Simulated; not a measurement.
# C5H2ClNO at 3 levels of theory: results, times and hardware

C5H2ClNO (SMILES C#Cc1coc(Cl)n1) has 10 atoms, and is taken here as neutral and with spin multiplicity 1. A run at the CCSD(T)/def2-SVP level (126 basis functions) finished in 36 s, on 2 threads of an Arm Neoverse V1.

Neighbour distances include: C–Cl 1.69 Å, C–O 1.34 to 1.35 Å, C–N 1.28 to 1.39 Å, C–C 1.21 to 1.42 Å. Single points, run with an electronic-structure code. Each run used 2 threads of an Arm Neoverse V1.

| Method | Basis | Energy (hartree) | Correlation energy (hartree) | Wall time | Notes |
| --- | --- | --- | --- | --- | --- |
| MP2 | def2-TZVPP (287 functions) | −780.72050 | −1.37116 | 13 s | 12 frozen orbitals |
| CCSD(T) | def2-SVP (126 functions) | −780.00075 | −1.17937 | 36 s | 12 frozen orbitals |

No cost ratio is given, since the runs differ in settings.

Another geometry was used too. Neighbour distances include: C–Cl 1.68 Å, C–O 1.34 to 1.35 Å, C–N 1.29 to 1.38 Å, C–C 1.20 to 1.41 Å. Single point, run with an electronic-structure code. Settings: def2-SVP (126 functions); no search from other starts. r²SCAN-D4 took 3.3 s on 2 threads of an Arm Neoverse V1. Result: energy −781.22428 hartree, HOMO–LUMO gap 4.52 eV.

The CCSD(T)/def2-SVP run was launched with `dft run input.yaml --threads 2 --pin off --max-ram 5220MiB --events-out events.jsonl --progress --plain --runs-dir runs`.

Times are wall-clock times, each measured once on a shared host, where other jobs can slow it. The program was a development build of December 2026, and later builds may differ in speed. Unless noted, its times include a search for a lower state from other starts. The results hold for the settings shown, and need not be converged.
